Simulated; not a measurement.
# What HF and PBE0 cost for TiNH4OF3

TiNH4OF3 has 10 atoms, and is taken here as neutral and with spin multiplicity 1. A geometry optimisation at the PBE0-D4/def2-SVP level (121 basis functions) took 98 s, on 4 threads of an Arm Neoverse V1. Every run below took under five minutes.

Neighbour distances at the start: Ti–F 1.73 Å, Ti–O 1.86 Å, O–H 0.97 Å, N–H 1.02 to 1.04 Å. No bond of normal length joins TiHOF3 and NH3, which come within 2.22 Å. Geometry optimisation, computed with an electronic-structure code. Settings: def2-SVP (121 functions). PBE0-D4 took 98 s on 4 threads of an Arm Neoverse V1. Result: energy −1280.60608 hartree, dipole 4.42 D.

Neighbour distances at the start: Ti–F 1.72 to 1.73 Å, Ti–O 1.85 Å, O–H 0.95 Å, N–H 1.00 to 1.03 Å. No bond of normal length joins TiHOF3 and NH3, which come within 2.22 Å. Geometry optimisation, run with an electronic-structure code. Settings: def2-SVP (121 functions). HF took 40 s on 2 threads of an Arm Neoverse V1. Result: energy −1278.17867 hartree, dipole 5.07 D.

The PBE0-D4 run was launched with `dft run input.yaml --threads 4 --pin off --max-ram 5120MiB --backend cpu --events-out ev --progress --plain --runs-dir out`.

Times are wall-clock times, each measured once on a shared host, where other jobs can slow it. The times of the program are those of a development build of December 2026. Unless noted, its times include a search for a lower state from other starts. Results belong to these settings; their convergence is not shown here.
